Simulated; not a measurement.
# MgHf7O15: results and run times by method

The system is a supercell of composition MgHf7O15. A run at the HSE06 level (23 atoms, 1×1×1 shifted k mesh) finished in 6.8 s, on one NVIDIA H100 GPU and 2 threads of an AMD EPYC 7R13 (Zen 3). Every run below took under ten seconds.

Cell: 23 atoms, edges of 7.471, 6.784 and 7.336 Å, angles of 63.8°, 65.7° and 61.7°, 12.35 Å³ per atom. Single points with forces, computed with an electronic-structure code. Settings: no spin polarisation. Hardware for each run: one NVIDIA H100 GPU and 2 threads of an AMD EPYC 7R13 (Zen 3).

| Method | Basis | k mesh | Gap (eV) | Largest force (eV/Å) | Wall time |
| --- | --- | --- | --- | --- | --- |
| PBE | PAW (an earlier set), 420 eV | 2×2×2 shifted | 3.68 | 0.289 | 1.9 s |
| r²SCAN | PAW (an earlier set), 500 eV | 1×1×1 shifted | 4.06 | 0.229 | 2.0 s |
| HSE06 | PAW (an earlier set), 420 eV | 1×1×1 shifted | 5.17 | 0.307 | 6.8 s |

No ratio to PBE is drawn for r²SCAN or HSE06, since the runs differ in settings.

Times are wall-clock times, each measured once on a shared host, where other jobs can slow it. Other jobs may have used the GPU too. The times of the program are those of a development build of December 2026. Gaps lie between the cell's highest filled and lowest empty level on the k mesh. The 1×1×1 mesh is coarse, and a denser one would cost more. Results belong to these settings; their convergence is not shown here.
